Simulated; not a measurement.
# CH5AlSSi: results and run times by method

CH5AlSSi (SMILES [SH][Al]1[CH2][SiH2]1) has 9 atoms, and is taken here as neutral and with spin multiplicity 1. A run at the CCSD(T)/def2-TZVPP level (227 basis functions) took 62 s, on 2 threads of an AMD EPYC 7B13 (Zen 3). Every run below took under five minutes.

Neighbour distances include: Al–S 2.17 Å, Al–Si 2.32 Å, Si–C 1.94 Å, Al–C 1.94 Å. Single points, run with an electronic-structure code. Each one ran with 2 threads of an AMD EPYC 7B13 (Zen 3).

| Method | Basis | Energy (hartree) | Correlation energy (hartree) | HOMO–LUMO gap (eV) | Dipole (D) | Wall time | Notes |
| --- | --- | --- | --- | --- | --- | --- | --- |
| LDA | def2-TZVPP (227 functions) | −967.29633 | – | 2.77 | – | 1.7 s |  |
| revPBE-D4 | def2-TZVPP (227 functions) | −971.09300 | – | 2.91 | – | 2.5 s |  |
| B97M-V | def2-TZVPP (227 functions) | −971.03964 | – | 3.18 | – | 9.0 s |  |
| r²SCAN-D4 | def2-TZVPP (227 functions) | −971.16587 | – | 3.25 | 0.43 | 5.5 s | also forces |
| HSE06-D4 | def2-TZVPP (227 functions) | −970.82775 | – | 3.84 | – | 4.0 s |  |
| PBE0-D4 | def2-TZVPP (227 functions) | −970.85062 | – | 4.60 | – | 3.7 s |  |
| r²SCAN0-D4 | def2-TZVPP (227 functions) | −971.14894 | – | 4.81 | – | 6.0 s |  |
| B2PLYP | def2-TZVPP (227 functions) | −970.86122 | – | – | – | 6.5 s | 16 frozen orbitals |
| MP2 | def2-QZVPP (417 functions) | −969.80840 | −0.58384 | – | – | 21 s | 16 frozen orbitals |
| RPA@PBE | def2-TZVPP (227 functions) | −970.11388 | −0.97058 | – | – | 5.5 s | 16 frozen orbitals |
| CCSD(T) | def2-TZVPP (227 functions) | −969.81928 | −0.62298 | – | – | 62 s | 16 frozen orbitals |

At the same numerical settings on the same kind of machine, B2PLYP/def2-TZVPP took about 3.8 times as long as LDA/def2-TZVPP, RPA@PBE/def2-TZVPP about 3.2 times and CCSD(T)/def2-TZVPP about 36 times. No ratio to LDA/def2-TZVPP is drawn for r²SCAN-D4/def2-TZVPP or MP2/def2-QZVPP, since the runs differ in settings.

The CCSD(T)/def2-TZVPP run was launched with `dft run in.yaml --threads 2 --pin off --events-out ev --progress --plain --max-ram 4352MiB`.

Times are wall-clock times, each measured once on a host shared with other jobs, which makes it rough. The program was a development build of December 2026, and later builds may differ in speed. Unless noted, its times include a search for a lower state from other starts. The results hold for the settings shown, and need not be converged.
